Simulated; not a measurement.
# How long does CCSD(T) take for C3H6AlFO?

C3H6AlFO (SMILES C[C](=O)[Al]([CH3])[F]) has 12 atoms, and is taken here as neutral and with spin multiplicity 1. A run at the CCSD(T)/def2-TZVPP level (281 basis functions) finished in 5.4 min, on 4 threads of an Arm Neoverse V1. Every run below took under ten minutes.

Neighbour distances include: Al–F 1.65 Å, Al–C 1.94 to 2.03 Å, C–O 1.21 Å, C–C 1.51 Å. Single points, computed with an electronic-structure code. Hardware for each run: 4 threads of an Arm Neoverse V1.

| Method | Basis | Energy (hartree) | Correlation energy (hartree) | HOMO–LUMO gap (eV) | Dipole (D) | Wall time | Notes |
| --- | --- | --- | --- | --- | --- | --- | --- |
| PBE-D4 | def2-TZVPP (281 functions) | −535.16641 | – | 2.31 | 3.83 | 3.3 s | also forces |
| r²SCAN-D4 | def2-TZVPP (281 functions) | −535.45513 | – | 2.71 | 3.96 | 6.0 s | also forces |
| B3LYP-D4 | def2-TZVPP (281 functions) | −535.67451 | – | 4.21 | 4.03 | 6.5 s | also forces |
| PBE0-D4 | def2-TZVPP (281 functions) | −535.19907 | – | 4.65 | – | 3.6 s |  |
| ωB97X-V | def2-TZVPP (281 functions) | −535.49565 | – | 9.12 | – | 10 s |  |
| B2PLYP | def2-TZVPP (281 functions) | −535.30699 | – | – | – | 7.5 s | 10 frozen orbitals |
| MP2 | def2-QZVPP (535 functions) | −534.68262 | −1.14044 | – | – | 31 s | 10 frozen orbitals |
| CCSD(T) | def2-TZVPP (281 functions) | −534.65649 | −1.13541 | – | – | 5.4 min | 10 frozen orbitals |

At the same numerical settings on the same kind of machine, r²SCAN-D4/def2-TZVPP took about 1.8 times as long as PBE-D4/def2-TZVPP, and B3LYP-D4/def2-TZVPP about 2.0 times. No ratio to PBE-D4/def2-TZVPP is drawn for the other higher levels, since the runs differ in settings.

The CCSD(T)/def2-TZVPP run was launched with `dft run in.yaml --threads 4 --pin off --events-out ev --progress --plain --max-ram 10444MiB`.

Each time is the wall time of a single run on a shared host, where other jobs can slow it. The times of the program are those of a development build of December 2026. Unless noted, its times include a search for a lower state from other starts. Results belong to these settings; their convergence is not shown here.
